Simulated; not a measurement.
# InHSeF2: results and run times by method

InHSeF2 (SMILES [F][In]([F])[SeH]) has 5 atoms, and is taken here as neutral and with spin multiplicity 3, which need not be its ground state. A run at the r²SCANh/def2-mTZVP level (113 basis functions) finished in 16 s, on 2 threads of an AMD EPYC 7R13 (Zen 3). Every run below took under a minute.

Neighbour distances: In–Se 2.46 Å, In–F 1.93 Å, Se–H 1.47 Å. Single point with forces, run with an electronic-structure code. Settings: def2-mTZVP (113 functions); unrestricted; core potential. r²SCANh took 16 s on 2 threads of an AMD EPYC 7R13 (Zen 3). Result: energy −2791.95482 hartree, dipole 7.47 D.

Another geometry was used too. Neighbour distances: In–Se 2.33 Å, In–F 1.79 to 2.12 Å, Se–H 1.33 Å. The geometry need not be a minimum. Single point, run with an electronic-structure code. Settings: x2c-TZVPPall (184 functions); unrestricted. BLYP-D3(BJ) took 37 s on 2 threads of an AMD EPYC 7R13 (Zen 3). Result: energy −8511.68523 hartree.

The r²SCANh/def2-mTZVP run was launched with `dft run in.yaml --threads 2 --pin off --events-out ev --progress --plain --max-ram 32768MiB --backend cpu`.

Times are wall-clock times, each measured once on a shared host, where other jobs can slow it. The times of the program are those of a development build of December 2026. Unless noted, its times include a search for a lower state from other starts. The results hold for the settings shown, and need not be converged.
